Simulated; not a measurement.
# What r²SCAN and HSE06 cost for W22GeSe48

The system is a supercell of composition W22GeSe48 with a charge of −4 per cell. A run at the HSE06 level (71 atoms, 1×1×1 shifted k mesh) needed 51 s, on one NVIDIA H100 GPU and 4 threads of an AMD EPYC 7R13 (Zen 3).

Cell: 71 atoms, edges of 11.258, 11.258 and 12.826 Å, angles of 90°, 90° and 120°, 19.83 Å³ per atom. Single points with forces, computed with an electronic-structure code. Settings: a 1×1×1 shifted k mesh; no spin polarisation. Each one ran with one NVIDIA H100 GPU and 4 threads of an AMD EPYC 7R13 (Zen 3).
- r²SCAN (plane waves to 500 eV with PAW (an earlier set)): 8.8 s; gap 0.31 eV, largest force 0.404 eV/Å
- HSE06 (plane waves to 420 eV with PAW (an earlier set)): 51 s; largest force 0.607 eV/Å

No ratio is drawn from the two times, since the runs differ in settings. At one k point in this cell, the results of HSE06 may be off.

Each time is the wall time of a single run on a host shared with other jobs, which makes it rough. Other jobs may have used the GPU too. The program was a development build of December 2026, and later builds may differ in speed. Gaps lie between the cell's highest filled and lowest empty level on the k mesh. Results belong to these settings; their convergence is not shown here.
